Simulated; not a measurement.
# How long does PBE0 take for C10H11N3S?

C10H11N3S (SMILES C[S+](C)c1ccccc1.N#C[N-]C#N) has 25 atoms, and is taken here as neutral and with spin multiplicity 3, which need not be its ground state. A run at the PBE0-D4/def2-SVP level (255 basis functions) took 29 s, on 4 threads of an Arm Neoverse V2. Every run below took under a minute.

Neighbour distances: C–S 1.79 to 1.84 Å, C–N 1.19 to 1.32 Å, C–C 1.40 to 1.41 Å, C–H 1.10 to 1.11 Å. No bond of normal length joins C8H11S and C2N3, which come within 2.45 Å. Single points, computed with an electronic-structure code. Settings: def2-SVP (255 functions); unrestricted; no search from other starts. Each run used 4 threads of an Arm Neoverse V2.
- PBE-D4 (started from an earlier run): 12 s; energy −948.55590 hartree
- PBE0-D4: 29 s; energy −948.59664 hartree

No cost ratio is given, since the runs differ in settings.

The PBE0-D4 run was launched with `dft run in.yaml --threads 4 --pin off --events-out ev --progress --plain --max-ram 6963MiB`.

Each time is the wall time of a single run on a shared host, where other jobs can slow it. The times of the program are those of a development build of December 2026. The results hold for the settings shown, and need not be converged.
